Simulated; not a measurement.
Mo23CuS48 at 3 levels of theory: results, times and hardware

The system is a supercell of composition Mo23CuS48. A run at the HSE06 level (72 atoms, 1×1×1 shifted k mesh) took 56 s, on one NVIDIA H100 GPU and 4 threads of an AMD EPYC 7R13 (Zen 3), building on an earlier run. Every run below took under a minute.

Cell: 72 atoms, edges of 10.816, 10.816 and 12.083 Å, angles of 90°, 90° and 120°, 17.00 Å³ per atom. Single points with forces, computed with an electronic-structure code. Settings: spin-polarised; total moment held. Each run used one NVIDIA H100 GPU and 4 threads of an AMD EPYC 7R13 (Zen 3).

Method  Basis                         k mesh         Gap (eV)  Largest force (eV/Å)  Net moment (μB)  Wall time  Notes
PBE     PAW (an earlier set), 420 eV  2×2×2 shifted  0.11      0.110                 3.00             22 s       started from an earlier run; also populations, field gradients and analysis of states
r²SCAN  PAW (an earlier set), 500 eV  1×1×1 shifted  0.25      0.241                 3.00             7.7 s
HSE06   PAW (an earlier set), 420 eV  1×1×1 shifted  –         0.607                 –                56 s       started from an earlier run; also populations, field gradients and analysis of states

No ratio to PBE is drawn for r²SCAN or HSE06, since the runs differ in settings. At one k point in this cell, the results of HSE06 may be off.

Times are wall-clock times, each measured once on a host shared with other jobs, which makes it rough. Other jobs may have used the GPU too. The times of the program are those of a development build of December 2026. With spin, its times can include a search for a lower state. Gaps lie between the cell's highest filled and lowest empty level on the k mesh. The results hold for the settings shown, and need not be converged.
